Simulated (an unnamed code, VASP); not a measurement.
# BaSr3O4: results and run times by method

The system is a crystal of composition BaSr3O4. A run at the HSE06 level (8 atoms, 4×4×4 k mesh) took 70 s in the unnamed code, on 4 threads of an Arm Neoverse V1.

Cell: 8 atoms, space group Pm-3m, edges of 5.272 Å, angles of 90°, 18.32 Å³ per atom. Single points with forces and stress, computed with the unnamed code. Settings: no spin polarisation.
- PBE (plane waves to 420 eV with PAW; 6×6×6 mesh; also bands on a path and fields on a grid): 5.3 s on 4 threads of an Arm Neoverse V1; gap 2.51 eV, pressure 1.6 GPa
- r²SCAN (plane waves to 500 eV with PAW; 4×4×4 mesh): 5.5 s on 2 threads of an Arm Neoverse V2; gap 2.93 eV, pressure 0.0 GPa
- HSE06 (plane waves to 420 eV with PAW; 4×4×4 mesh; also bands on a path): 70 s on 4 threads of an Arm Neoverse V1; gap 3.93 eV, pressure −0.4 GPa
- PBE0 (plane waves to 420 eV with PAW; 4×4×4 mesh; also bands on a path and fields on a grid): 67 s on 4 threads of an Arm Neoverse V1; gap 4.67 eV, pressure −0.4 GPa

No ratio to PBE is drawn for r²SCAN, HSE06 or PBE0, since the runs differ in hardware or settings.

Starting cell: 8 atoms, space group Pm-3m, edges of 5.231 Å, angles of 90°, 17.89 Å³ per atom. Relaxation of cell and atoms, run with VASP 6.6.1. Settings: plane waves to 660 eV with PAW (Ba_sv, O, Sr_sv); a 4×4×4 k mesh; no spin polarisation. r²SCAN+rVV10 result: relaxed volume 18.33 Å³/atom, gap 2.81 eV.

r²SCAN+rVV10 includes a first relaxation with PBE.

The HSE06 run was launched with `dft run input.yaml --threads 4 --pin off --max-ram 6451MiB --backend cpu --events-out ev --progress --plain --runs-dir out`.

Times are wall-clock times, each measured once on a host shared with other jobs, which makes it rough. The unnamed code was a development build of December 2026, and later builds may differ in speed. Gaps are read on the k mesh, which can miss the band edges. The results hold for the settings shown, and need not be converged.
